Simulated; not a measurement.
# Timings for InGaNH2: PBE0, CCSD(T) and more

InGaNH2 has 5 atoms, and is taken here with a charge of −1 and with spin multiplicity 1. A run at the CCSD(T)/def2-SVPD level (106 basis functions) finished in 9.3 s, on 1 thread of an AMD EPYC 9R45 (Zen 5). Every run below took under ten seconds.

Neighbour distances: In–N 2.29 Å, Ga–N 1.82 Å, In–H 1.92 Å, N–H 1.02 Å. Single points, run with an electronic-structure code. Settings: core potential. Hardware for each run: 1 thread of an AMD EPYC 9R45 (Zen 5).

| Method | Basis | Energy (hartree) | Correlation energy (hartree) | HOMO–LUMO gap (eV) | Wall time | Notes |
| --- | --- | --- | --- | --- | --- | --- |
| PBE0 | def2-TZVPD (165 functions) | −2170.69134 | – | 3.16 | 3.3 s | also forces |
| MP2 | def2-TZVPPD (181 functions) | −2168.84541 | −0.73040 | – | 3.9 s | 14 frozen orbitals |
| CCSD(T) | def2-SVPD (106 functions) | −2168.32609 | −0.52777 | – | 9.3 s | 14 frozen orbitals |

No ratio to PBE0/def2-TZVPD is drawn for MP2/def2-TZVPPD or CCSD(T)/def2-SVPD, since the runs differ in settings.

The CCSD(T)/def2-SVPD run was launched with `dft run input.yaml --threads 1 --pin off --max-ram 2610MiB --events-out events.jsonl --progress --plain --runs-dir runs`.

Times are wall-clock times, each measured once on a host shared with other jobs, which makes it rough. The program was a development build of December 2026, and later builds may differ in speed. Unless noted, its times include a search for a lower state from other starts. The results hold for the settings shown, and need not be converged.
